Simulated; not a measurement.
# The cost of calculations on CH3AlFI

CH3AlFI (SMILES [F][AlH-]1[CH2][I+]1) has 7 atoms, and is taken here as neutral and with spin multiplicity 1. A run at the CCSD(T)/def2-SVP level (87 basis functions) took 2.3 s, on 2 threads of an AMD EPYC 9R45 (Zen 5). Every run below took under ten seconds.

Neighbour distances include: Al–I 2.91 Å, C–I 2.21 Å, Al–F 1.67 Å, Al–C 1.95 Å. Single points, run with an electronic-structure code. Settings: core potential. Each one ran with 2 threads of an AMD EPYC 9R45 (Zen 5).
- PBE0 (def2-TZVPD, 206 functions; also forces): 2.9 s; energy −679.79175 hartree, HOMO–LUMO gap 6.04 eV, dipole 2.41 D
- MP2 (def2-TZVPP, 196 functions; 11 frozen orbitals): 1.8 s; energy −678.78193 hartree, correlation energy −1.00247 hartree
- CCSD(T) (def2-SVP, 87 functions; 11 frozen orbitals): 2.3 s; energy −678.06241 hartree, correlation energy −0.55362 hartree

No ratio to PBE0/def2-TZVPD is drawn for MP2/def2-TZVPP or CCSD(T)/def2-SVP, since the runs differ in settings.

Another geometry was used too. Neighbour distances include: Al–I 2.73 Å, C–I 2.24 Å, Al–F 1.64 Å, Al–C 2.01 Å. Single point, computed with an electronic-structure code. Settings: def2-SVP (87 functions); no search from other starts; core potential. r²SCAN-D4 took 0.68 s on 2 threads of an AMD EPYC 9R45 (Zen 5). Result: energy −679.78958 hartree.

The CCSD(T)/def2-SVP run was launched with `dft run input.yaml --threads 2 --pin off --max-ram 4350MiB --events-out events.jsonl --progress --plain --runs-dir runs`.

Times are wall-clock times, each measured once on a host shared with other jobs, which makes it rough. The program was a development build of December 2026, and later builds may differ in speed. Unless noted, its times include a search for a lower state from other starts. Results belong to these settings; their convergence is not shown here.
